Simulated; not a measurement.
# What PBE and PBE0 cost for C18H22

C18H22 has 40 atoms, and is taken here with a charge of −1 and with spin multiplicity 2. A run at the PBE0-D4/def2-TZVP level (690 basis functions) needed 9.0 s, on one NVIDIA H100 GPU and 2 threads of an AMD EPYC 7R13 (Zen 3).

Neighbour distances: C–C 1.40 to 1.54 Å, C–H 1.10 Å. Single points, computed with an electronic-structure code. Settings: def2-TZVP (690 functions); unrestricted; no search from other starts; density fitting. Each one ran with one NVIDIA H100 GPU and 2 threads of an AMD EPYC 7R13 (Zen 3).

| Method | Energy (hartree) | Wall time | Notes |
| --- | --- | --- | --- |
| PBE-D4 | −698.50920 | 5.5 s | started from an earlier run |
| PBE0-D4 | −698.58366 | 9.0 s |  |
| ωB97X-V | −699.18533 | 24 s | started from an earlier run |

No ratio to PBE-D4 is drawn for PBE0-D4 or ωB97X-V, because of different settings or a start from an earlier run. The highest filled level lies above zero in at least one run, where the extra charge is then held only by the finite basis.

The starting geometry is the same as above. Geometry optimisation, run with an electronic-structure code. Settings: def2-SVP (362 functions); unrestricted; no search from other starts. r²SCAN-D4 took 23 s on one NVIDIA H100 GPU and 2 threads of an AMD EPYC 7R13 (Zen 3). Result: energy −698.24673 hartree.

The highest filled level lies above zero in at least one run, where the extra charge is then held only by the finite basis.

The PBE0-D4/def2-TZVP run was launched with `dft run in.yaml --threads 2 --pin off --events-out ev --progress --plain --max-ram 22528MiB --backend cuda --devices 0, --max-vram 18GiB`.

Times are wall-clock times, each measured once on a host shared with other jobs, which makes it rough. Other jobs may have used the GPU too. The times of the program are those of a development build of December 2026. The results hold for the settings shown, and need not be converged.
